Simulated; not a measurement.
# What PBE and CCSD(T) cost for MgGa

MgGa has 2 atoms, and is taken here with a charge of +1 and with spin multiplicity 5, which need not be its ground state. A run at the CCSD(T)/def2-QZVPP level (152 basis functions) needed 2.8 min, on 1 thread of an Arm Neoverse V2.

No bond of normal length joins Ga and Mg, which come within 3.41 Å. Single points, computed with an electronic-structure code. Settings: def2-QZVPP (152 functions). Each run used 1 thread of an Arm Neoverse V2.

| Method | Energy (hartree) | Correlation energy (hartree) | Wall time | Notes |
| --- | --- | --- | --- | --- |
| BLYP | −2124.57149 | – | 27 s | unrestricted |
| PBE | −2124.08108 | – | 19 s | unrestricted |
| B97M-V | −2124.06539 | – | 80 s | unrestricted |
| r²SCAN | −2124.46881 | – | 57 s | unrestricted |
| HF | −2122.53912 | – | 19 s | unrestricted |
| B3LYP | −2124.56101 | – | 33 s | unrestricted |
| PBE0 | −2124.14513 | – | 24 s | unrestricted |
| ωB97M-V | −2124.37430 | – | 68 s | unrestricted |
| B2PLYP | −2123.97314 | – | 25 s | 19 frozen orbitals; unrestricted |
| CCSD(T) | −2122.55384 | −0.01631 | 2.8 min | 19 frozen orbitals; restricted open-shell |

No ratio to PBE is drawn for the higher levels, because of different settings or searches for a lower state.

The CCSD(T) run was launched with `dft run in.yaml --threads 1 --pin off --events-out ev --progress --plain --max-ram 2393MiB`.

Times are wall-clock times, each measured once on a shared host, where other jobs can slow it. The program was a development build of December 2026, and later builds may differ in speed. Unless noted, its times include a search for a lower state from other starts. Results belong to these settings; their convergence is not shown here.
